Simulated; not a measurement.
# C2H8CuF2N2: results and run times by method

C2H8CuF2N2 has 15 atoms, and is taken here with a charge of −1 and with spin multiplicity 3, which need not be its ground state. A run at the PBE0-D4/def2-TZVPD level (348 basis functions) needed 86 s, on 4 threads of an Arm Neoverse V1. Every run below took under five minutes.

Neighbour distances include: Cu–F 1.82 Å, Cu–N 2.08 Å, C–N 1.46 Å, C–C 1.53 Å. Single points, computed with an electronic-structure code. Settings: def2-TZVPD (348 functions); unrestricted; no search from other starts. Each run used 4 threads of an Arm Neoverse V1.
- PBE-D4 (started from an earlier run): 21 s; energy −2030.30335 hartree
- PBE0-D4: 86 s; energy −2030.30974 hartree
- r²SCAN0-D4 (started from an earlier run): 2.1 min; energy −2030.66250 hartree

No ratio to PBE-D4 is drawn for PBE0-D4 or r²SCAN0-D4, because of different settings or a start from an earlier run. The highest filled level lies above zero in at least one run, where the extra charge is then held only by the finite basis.

The PBE0-D4 run was launched with `dft run in.yaml --threads 4 --pin off --events-out ev --progress --plain --max-ram 4787MiB`.

Each time is the wall time of a single run on a shared host, where other jobs can slow it. The program was a development build of December 2026, and later builds may differ in speed. The results hold for the settings shown, and need not be converged.
